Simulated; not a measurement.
# C6H6OS at 3 levels of theory: results, times and hardware

C6H6OS (SMILES Cc1coccc1=S) has 14 atoms, and is taken here as neutral and with spin multiplicity 1. A run at the CCSD(T)/def2-SVP level (146 basis functions) finished in 39 s, on 4 threads of an Arm Neoverse V1.

Neighbour distances: C–S 1.67 Å, C–O 1.36 Å, C–C 1.36 to 1.50 Å, C–H 1.10 to 1.11 Å. Single points, computed with an electronic-structure code. Each one ran with 4 threads of an Arm Neoverse V1.
- MP2 (def2-TZVPP, 343 functions; 12 frozen orbitals): 14 s; energy −704.53765 hartree, correlation energy −1.35785 hartree
- CCSD(T) (def2-SVP, 146 functions; 12 frozen orbitals): 39 s; energy −703.89829 hartree, correlation energy −1.19890 hartree

No ratio is drawn from the two times, since the runs differ in settings.

Another geometry was used too. Neighbour distances: C–S 1.65 Å, C–O 1.34 to 1.35 Å, C–C 1.35 to 1.49 Å, C–H 1.08 to 1.09 Å. Single point, computed with an electronic-structure code. Settings: def2-SVP (146 functions); no search from other starts. r²SCAN-D4 took 2.6 s on 4 threads of an Arm Neoverse V1. Result: energy −705.09156 hartree.

The CCSD(T)/def2-SVP run was launched with `dft run input.yaml --threads 4 --pin off --max-ram 7830MiB --events-out events.jsonl --progress --plain --runs-dir runs`.

Each time is the wall time of a single run on a shared host, where other jobs can slow it. The program was a development build of December 2026, and later builds may differ in speed. Unless noted, its times include a search for a lower state from other starts. The results hold for the settings shown, and need not be converged.
